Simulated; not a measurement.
# The cost of calculations on Ga15BAs16

The system is a periodic cell of composition Ga15BAs16. A run at the r²SCAN level (64 atoms, 1×1×1 shifted k mesh) finished in 11 s, on one NVIDIA H100 GPU and 4 threads of an AMD EPYC 7R13 (Zen 3). Every run below took under a minute.

Cell: 64 atoms, edges of 11.205 Å, angles of 90°, 21.98 Å³ per atom. Single point with forces, populations, fields on a grid and analysis of states, computed with an electronic-structure code. Settings: plane waves to 500 eV with PAW; a 1×1×1 shifted k mesh; no spin polarisation; symmetry off. r²SCAN took 11 s on one NVIDIA H100 GPU and 4 threads of an AMD EPYC 7R13 (Zen 3). Result: gap 1.65 eV, largest force 0.146 eV/Å.

Starting cell: 64 atoms, space group P1, edges of 11.213 Å, angles of 90°, 22.03 Å³ per atom. Relaxation of the atoms and part of the cell, run with an electronic-structure code. Further output: populations. Settings: plane waves to 420 eV with PAW; a 1×1×1 shifted k mesh; no spin polarisation; symmetry off. PBEsol took 15 s on one NVIDIA H100 GPU and 4 threads of an AMD EPYC 7R13 (Zen 3). Result: relaxed volume 21.98 Å³/atom, gap 1.21 eV.

The r²SCAN run was launched with `dft run in.yaml --threads 4 --pin off --max-ram 42750MiB --runs-dir r --events-out ev --progress --plain --backend cuda --devices 0, --max-vram 37GiB`.

Times are wall-clock times, each measured once on a shared host, where other jobs can slow it. Other jobs may have used the GPU too. The program was a development build of December 2026, and later builds may differ in speed. Gaps are read on the k mesh, which can miss the band edges. Results belong to these settings; their convergence is not shown here.
